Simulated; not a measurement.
What PBE and CCSD(T) cost for C3H14InNSi

C3H14InNSi has 20 atoms, and is taken here as neutral and with spin multiplicity 1. A run at the CCSD(T)/def2-SVP level (157 basis functions) took 44 s, on 8 threads of an AMD EPYC 7R43 (Zen 3). Every run below took under a minute.

Neighbour distances include: In–N 2.27 Å, In–C 2.15 to 2.47 Å, Si–N 1.74 Å, In–H 2.08 Å. The geometry comes from a search for a transition state. Single points, run with an electronic-structure code. Settings: core potential. Each one ran with 8 threads of an AMD EPYC 7R43 (Zen 3).

Method     Basis                     Energy (hartree)  Dipole (D)  Wall time  Notes
LDA        def2-TZVPP                −654.05097        1.26        3.3 s      also forces
PBE-D4     def2-TZVPP                −656.78793        1.31        4.8 s      also forces
B97M-V     def2-TZVPP                −657.09400        1.46        16 s       also forces
r²SCAN-D4  def2-TZVPP                −657.11561        1.34        7.1 s      also forces
B3LYP-D4   def2-TZVPP                −657.30393        1.32        11 s       also forces
PBE0-D4    def2-TZVPP                −656.84310        1.31        10 s       also forces
ωB97M-V    def2-TZVPP                −656.98127        1.31        19 s       also forces
B2PLYP     def2-TZVPP                −656.66832        –           13 s
MP2        def2-TZVPP                −655.60008        –           10 s
CCSD(T)    def2-SVP (157 functions)  −655.01986        –           44 s

At the same numerical settings on the same kind of machine, r²SCAN-D4/def2-TZVPP took about 1.5 times as long as PBE-D4/def2-TZVPP, and ωB97M-V/def2-TZVPP about 4.0 times. No ratio to PBE-D4/def2-TZVPP is drawn for B2PLYP/def2-TZVPP, MP2/def2-TZVPP or CCSD(T)/def2-SVP, since the runs differ in settings.

The CCSD(T)/def2-SVP run was launched with:
    dft run input.yaml --threads 8 --pin off --max-ram 18432MiB --backend cpu --events-out ev --progress --plain --runs-dir out

Times are wall-clock times, each measured once on a host shared with other jobs, which makes it rough. The program was a development build of December 2026, and later builds may differ in speed. Unless noted, its times include a search for a lower state from other starts. The results hold for the settings shown, and need not be converged.
